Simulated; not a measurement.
How long does CCSD(T) take for CH2Cl2OSi?

CH2Cl2OSi (SMILES ClC1(Cl)O[SiH2]1) has 7 atoms, and is taken here as neutral and with spin multiplicity 1. A run at the CCSD(T)/def2-TZVPP level (216 basis functions) finished in 2.1 min, on 2 threads of an Arm Neoverse V1.

Neighbour distances include: C–Cl 1.76 Å, Si–O 1.69 Å, Si–C 1.81 Å, C–O 1.41 Å. Single points, run with an electronic-structure code. Each one ran with 2 threads of an Arm Neoverse V1.

Method        Basis                       Energy (hartree)  Correlation energy (hartree)  HOMO–LUMO gap (eV)  Dipole (D)  Wall time  Notes
LDA           def2-TZVPP (216 functions)  −1319.47865       –                             4.14                –           1.8 s
BLYP-D4       def2-TZVPP (216 functions)  −1324.47039       –                             4.15                –           3.1 s
B97M-V        def2-TZVPP (216 functions)  −1324.14961       –                             4.62                –           13 s
r²SCAN-D4     def2-TZVPP (216 functions)  −1324.34399       –                             4.63                3.05        8.0 s      also forces
CAM-B3LYP-D4  def2-TZVPP (216 functions)  −1324.47833       –                             8.59                –           6.0 s
HSE06-D4      def2-TZVPP (216 functions)  −1323.91536       –                             5.47                –           5.5 s
PBE0-D4       def2-TZVPP (216 functions)  −1323.94273       –                             6.24                –           4.5 s
PBE-QIDH      def2-TZVPP (216 functions)  −1323.66498       –                             –                   –           8.5 s      17 frozen orbitals
MP2           def2-QZVPP (384 functions)  −1322.88276       −0.97144                      –                   –           24 s       17 frozen orbitals
RPA@PBE       def2-TZVPP (216 functions)  −1323.24340       −1.44185                      –                   –           6.5 s      17 frozen orbitals
CCSD(T)       def2-TZVPP (216 functions)  −1322.84820       −0.97697                      –                   –           2.1 min    17 frozen orbitals

On like hardware and at like settings, PBE-QIDH/def2-TZVPP took about 4.7 times as long as LDA/def2-TZVPP, RPA@PBE/def2-TZVPP about 3.6 times and CCSD(T)/def2-TZVPP about 69 times. No ratio to LDA/def2-TZVPP is drawn for r²SCAN-D4/def2-TZVPP or MP2/def2-QZVPP, since the runs differ in settings.

The CCSD(T)/def2-TZVPP run was launched with:
    dft run in.yaml --threads 2 --pin off --events-out ev --progress --plain --max-ram 4352MiB

Times are wall-clock times, each measured once on a shared host, where other jobs can slow it. The program was a development build of December 2026, and later builds may differ in speed. Unless noted, its times include a search for a lower state from other starts. The results hold for the settings shown, and need not be converged.
